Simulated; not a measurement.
# Timings for SnH4O2Cl2: BLYP and r²SCAN

SnH4O2Cl2 has 9 atoms, and is taken here as neutral and with spin multiplicity 1. A geometry optimisation at the r²SCAN-D4/def2-SVP level (110 basis functions) needed 15 s, on 4 threads of an Intel Xeon 6975P-C (Granite Rapids).

Neighbour distances at the start include: Sn–Cl 2.36 Å, Sn–O 1.97 to 1.98 Å, Sn–H 1.69 Å, Cl–H 1.33 Å. No bond of normal length joins SnH3O2Cl and HCl, which come within 2.20 Å. Geometry optimisation, run with an electronic-structure code. Settings: def2-SVP (110 functions); core potential. r²SCAN-D4 took 15 s on 4 threads of an Intel Xeon 6975P-C (Granite Rapids). Result: energy −1287.16513 hartree, dipole 1.47 D.

Neighbour distances at the start include: Sn–Cl 2.39 Å, Sn–O 2.00 to 2.01 Å, Sn–H 1.74 Å, Cl–H 1.34 Å. No bond of normal length joins SnH3O2Cl and HCl, which come within 1.86 Å. Geometry optimisation, run with an electronic-structure code. Settings: def2-SVP (110 functions); core potential. BLYP-D4 took 75 s on 2 threads of an Arm Neoverse V1. Result: energy −1287.13007 hartree, dipole 1.98 D.

The r²SCAN-D4 run was launched with `dft run input.yaml --threads 4 --pin off --max-ram 5120MiB --backend cpu --events-out ev --progress --plain --runs-dir out`.

Times are wall-clock times, each measured once on a host shared with other jobs, which makes it rough. The times of the program are those of a development build of December 2026. Unless noted, its times include a search for a lower state from other starts. Results belong to these settings; their convergence is not shown here.
